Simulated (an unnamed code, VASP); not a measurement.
# What PBE and B3LYP cost for In

The system is a crystal of composition In. A relaxation of cell and atoms at the B3LYP level (1 atom, 5×5×5 k mesh) needed 31 s in the unnamed code, on one NVIDIA H100 GPU and 2 threads of an AMD EPYC 7R13 (Zen 3).

Starting cell: 1 atom, space group Im-3m, edges of 3.261 Å, angles of 109.5°, 26.69 Å³ per atom. Relaxations of cell and atoms, run with the unnamed code. Settings: no spin polarisation.

| Method | Basis | k mesh | Relaxed volume (Å³/atom) | Gap (eV) | Wall time | Hardware | Notes |
| --- | --- | --- | --- | --- | --- | --- | --- |
| PBE | PAW, 420 eV | 10×10×10 | 27.79 | none | 2.7 s | 2 threads, Arm Neoverse V1 | also fields on a grid |
| r²SCAN | PAW, 500 eV | 10×10×10 | 26.58 | none | 3.3 s | 2 threads, Arm Neoverse V2 |  |
| HF | PAW, 420 eV | 5×5×5 | 30.61 | none | 52 s | 1 × NVIDIA H100 + 2 threads, AMD EPYC 7R13 (Zen 3) |  |
| B3LYP | PAW, 420 eV | 5×5×5 | 29.14 | none | 31 s | 1 × NVIDIA H100 + 2 threads, AMD EPYC 7R13 (Zen 3) |  |
| HSE06 | PAW, 420 eV | 5×5×5 | 26.41 | none | 20 s | 1 × NVIDIA H100 + 2 threads, AMD EPYC 7R13 (Zen 3) |  |
| PBE0 | PAW, 420 eV | 5×5×5 | 26.23 | none | 26 s | 1 × NVIDIA H100 + 2 threads, AMD EPYC 7R13 (Zen 3) |  |

No ratio to PBE is drawn for the higher levels, since the runs differ in hardware and settings.

The cell is the same as at the start above. Single points, run with VASP 6.6.1. Settings: plane waves to 520 eV with PAW (In_d); no spin polarisation.

| Method | k mesh | Gap (eV) | Pressure (GPa) | Hardware | Notes |
| --- | --- | --- | --- | --- | --- |
| PBE | 7×7×7 | none | 1.5 | 1 MPI rank, Intel Xeon 6975P-C (Granite Rapids) |  |
| r²SCAN | 6×6×6 | none | −0.9 | 1 MPI rank, Intel Xeon 6975P-C (Granite Rapids) |  |
| HF | 5×5×5 | none | 5.3 | 1 MPI rank, AMD EPYC 9R45 (Zen 5) | also fields on a grid |
| PBE0 | 6×6×6 | none | −0.8 | 1 MPI rank, Intel Xeon 6975P-C (Granite Rapids) |  |

Each step of the PBE0 (VASP) run was launched with `mpirun -np 1 vasp_std > vasp.out`.

Times are wall-clock times, each measured once on a host shared with other jobs, which makes it rough. Other jobs may have used the GPU too. The unnamed code was a development build of December 2026, and later builds may differ in speed. The 5×5×5 mesh is coarse, and a denser one would cost more. Results belong to these settings; their convergence is not shown here.
